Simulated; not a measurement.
# Si2S2 at 10 levels of theory: results, times and hardware

Si2S2 has 4 atoms, and is taken here with a charge of −1 and with spin multiplicity 4, which need not be its ground state. A run at the CCSD(T)/def2-TZVPPD level (198 basis functions) needed 51 s, on 4 threads of an Intel Xeon at 2.5 GHz, building on an earlier run. Every run below took under a minute.

Neighbour distances: Si–S 2.20 Å, Si–Si 2.77 Å. Single points, run with an electronic-structure code. Settings: unrestricted; no search from other starts. Hardware for each run: 4 threads of an Intel Xeon at 2.5 GHz.

| Method | Basis | Energy (hartree) | Correlation energy (hartree) | Wall time | Notes |
| --- | --- | --- | --- | --- | --- |
| PBE-D4 | def2-TZVPD (178 functions) | −1374.84635 | – | 4.2 s | started from an earlier run |
| r²SCAN-D4 | def2-TZVPD (178 functions) | −1375.36239 | – | 8.5 s | started from an earlier run |
| HF | 6-31G (52 functions) | −1372.75223 | – | 0.75 s |  |
| BHLYP-D4 | def2-TZVPD (178 functions) | −1375.45403 | – | 8.0 s | started from an earlier run |
| PBE0-D4 | def2-TZVPD (178 functions) | −1374.95204 | – | 7.5 s | started from an earlier run |
| r²SCANh-D4 | def2-TZVPD (178 functions) | −1375.35407 | – | 11 s | started from an earlier run |
| B2PLYP | def2-TZVPD (178 functions) | −1374.95913 | – | 9.1 s | 20 frozen orbitals; started from an earlier run |
| MP2 | def2-TZVPD (178 functions) | −1373.52555 | −0.53051 | 7.0 s | 20 frozen orbitals; started from an earlier run |
| RPA@PBE | def2-TZVPD (178 functions) | −1373.85429 | −0.91493 | 6.5 s | 20 frozen orbitals; started from an earlier run |
| CCSD(T) | def2-TZVPPD (198 functions) | −1373.61199 | −0.61661 | 51 s | 20 frozen orbitals; started from an earlier run |

No ratio to PBE-D4/def2-TZVPD is drawn for the higher levels, because of different settings or a start from an earlier run. The highest filled level lies above zero in at least one run, where the extra charge is then held only by the finite basis.

The CCSD(T)/def2-TZVPPD run was launched with `dft run in.yaml --threads 4 --pin off --events-out ev --progress --plain --max-ram 3916MiB`.

Times are wall-clock times, each measured once on a shared host, where other jobs can slow it. The times of the program are those of a development build of December 2026. The results hold for the settings shown, and need not be converged.
